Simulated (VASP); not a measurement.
The cost of calculations on SmS

The system is a crystal of composition SmS. A run at the r²SCAN+U level (4 atoms, 6×6×3 k mesh) took 6.8 min in VASP, with 1 MPI rank on an Intel Xeon 6975P-C (Granite Rapids). Every run below took under ten minutes.

Cell: 4 atoms, space group P-6m2, edges of 4.021, 4.021 and 7.849 Å, angles of 90°, 90° and 120°, 27.48 Å³ per atom. Single points with forces, stress and populations, computed with VASP 6.6.1. Settings: a 6×6×3 k mesh; spin-polarised.

Method    Basis                Gap (eV)  Pressure (GPa)  Wall time  Hardware                                                 Notes
PBEsol    PAW (S, Sm), 600 eV  none      −6.7            3.7 min    1 MPI rank, Intel Xeon Platinum 8488C (Sapphire Rapids)  also fields on a grid
r²SCAN+U  PAW (S, Sm), 520 eV  none      −4.6            6.8 min    1 MPI rank, Intel Xeon 6975P-C (Granite Rapids)          U = 3 eV on Sm

No cost ratio is given, since the runs differ in hardware and settings.

The r²SCAN+U run was launched with:
    mpirun -np 1 vasp_std > vasp.out

Times are wall-clock times, each measured once on a shared host, where other jobs can slow it. Some runs may not have reached the lowest state. Results belong to these settings; their convergence is not shown here.
